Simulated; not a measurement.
# The cost of calculations on Al32BO48

The system is a supercell of composition Al32BO48 with a charge of +3 per cell. A run at the HSE06 level (81 atoms, 1×1×1 k mesh) finished in 12 s, on one NVIDIA H100 GPU and 4 threads of an AMD EPYC 7R13 (Zen 3), building on an earlier run. Every run below took under a minute.

Cell: 81 atoms, edges of 10.361 Å, angles of 55.3°, 8.65 Å³ per atom. Single points with forces, run with an electronic-structure code. Settings: no spin polarisation. Each one ran with one NVIDIA H100 GPU and 4 threads of an AMD EPYC 7R13 (Zen 3).

| Method | Basis | k mesh | Gap (eV) | Largest force (eV/Å) | Wall time | Notes |
| --- | --- | --- | --- | --- | --- | --- |
| PBE | PAW (an earlier set), 420 eV | 2×2×2 shifted | 5.48 | 0.067 | 6.5 s | started from an earlier run; also populations and analysis of states |
| r²SCAN | PAW (an earlier set), 500 eV | 1×1×1 | 6.14 | 0.404 | 4.6 s |  |
| HSE06 | PAW (an earlier set), 420 eV | 1×1×1 | 7.20 | 0.576 | 12 s | started from an earlier run; also populations and analysis of states |

No ratio to PBE is drawn for r²SCAN or HSE06, since the runs differ in settings.

Each time is the wall time of a single run on a shared host, where other jobs can slow it. Other jobs may have used the GPU too. The program was a development build of December 2026, and later builds may differ in speed. Gaps lie between the cell's highest filled and lowest empty level on the k mesh. The 1×1×1 mesh is coarse, and a denser one would cost more. Results belong to these settings; their convergence is not shown here.
